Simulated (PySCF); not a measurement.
What PBE and PBE0 cost for C5H4FNSe

C5H4FNSe (SMILES N#CC1(F)C=CC[Se]1) has 12 atoms, and is taken here as neutral and with spin multiplicity 1. A TDDFT calculation at the PBE0/def2-SVPD level (216 basis functions) took 35 s in PySCF, on 1 thread of an Arm Neoverse V1.

Neighbour distances include: C–Se 1.98 to 2.01 Å, C–F 1.38 Å, C–N 1.14 Å, C–C 1.32 to 1.50 Å. TDDFT calculations with polarisability, run with PySCF 2.14.0 (with in-house routines). Settings: density fitting.

Method  Basis                      Lowest singlet excitation (eV)  HOMO–LUMO gap (eV)  Wall time  Hardware                   Notes
PBE     def2-SVP (150 functions)   3.93                            3.80                33 s       1 thread, Arm Neoverse N1  6 singlets and 5 triplets; continuum solvent, tetrahydrofuran
PBE0    def2-SVPD (216 functions)  4.17                            5.76                35 s       1 thread, Arm Neoverse V1  6 singlets and 2 triplets

No cost ratio is given, since the runs differ in hardware and settings.

Each time is the wall time of a single run on a shared host, where other jobs can slow it. The results hold for the settings shown, and need not be converged.
